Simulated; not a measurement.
# CaSi2: results and run times by method

The system is a crystal of composition CaSi2. A run at the r²SCAN level (3 atoms, 10×10×8 k mesh) needed 5.4 s, on 2 threads of an Arm Neoverse V2. Every run below took under ten seconds.

Cell: 3 atoms, space group P6/mmm, edges of 4.092, 4.092 and 4.245 Å, angles of 90°, 90° and 120°, 20.52 Å³ per atom. Single points with forces, stress and populations, computed with an electronic-structure code. Settings: a 10×10×8 k mesh; no spin polarisation. Hardware for each run: 2 threads of an Arm Neoverse V2.
- LDA (plane waves to 420 eV with PAW): 2.0 s; no gap, pressure −4.0 GPa
- PBEsol (plane waves to 420 eV with PAW): 1.9 s; no gap, pressure −2.1 GPa
- r²SCAN (plane waves to 500 eV with PAW; also fields on a grid): 5.4 s; no gap, pressure −0.8 GPa

No ratio to LDA is drawn for r²SCAN, since the runs differ in settings.

The r²SCAN run was launched with `dft run input.yaml --threads 2 --pin off --max-ram 2662MiB --backend cpu --events-out ev --progress --plain --runs-dir out`.

Times are wall-clock times, each measured once on a host shared with other jobs, which makes it rough. The program was a development build of December 2026, and later builds may differ in speed. Results belong to these settings; their convergence is not shown here.
